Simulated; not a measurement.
# The cost of calculations on CH4AlBN

CH4AlBN has 8 atoms, and is taken here with a charge of +1 and with spin multiplicity 1. A run at the CCSD(T)/def2-TZVPP level (191 basis functions) took 29 s, on 2 threads of an Arm Neoverse V2. Every run below took under a minute.

Neighbour distances include: Al–N 1.98 Å, Al–B 2.12 Å, C–N 1.14 Å, Al–H 1.56 Å. Single points, run with an electronic-structure code. Settings: def2-TZVPP (191 functions). Hardware for each run: 2 threads of an Arm Neoverse V2.
- PBE-D4: 1.6 s; energy −361.96998 hartree
- r²SCAN-D4: 3.0 s; energy −362.16593 hartree
- B3LYP-D4: 2.2 s; energy −362.31269 hartree
- PBE0-D4: 1.9 s; energy −362.00386 hartree, HOMO–LUMO gap 5.43 eV
- ωB97M-V: 6.5 s; energy −362.20519 hartree
- CCSD(T) (8 frozen orbitals): 29 s; energy −361.57812 hartree, correlation energy −0.54971 hartree

On like hardware and at like settings, r²SCAN-D4 took about 1.9 times as long as PBE-D4, ωB97M-V about 4.2 times and CCSD(T) about 18 times.

The CCSD(T) run was launched with `dft run in.yaml --threads 2 --pin off --events-out ev --progress --plain --max-ram 4352MiB`.

Times are wall-clock times, each measured once on a host shared with other jobs, which makes it rough. The program was a development build of December 2026, and later builds may differ in speed. Unless noted, its times include a search for a lower state from other starts. Results belong to these settings; their convergence is not shown here.
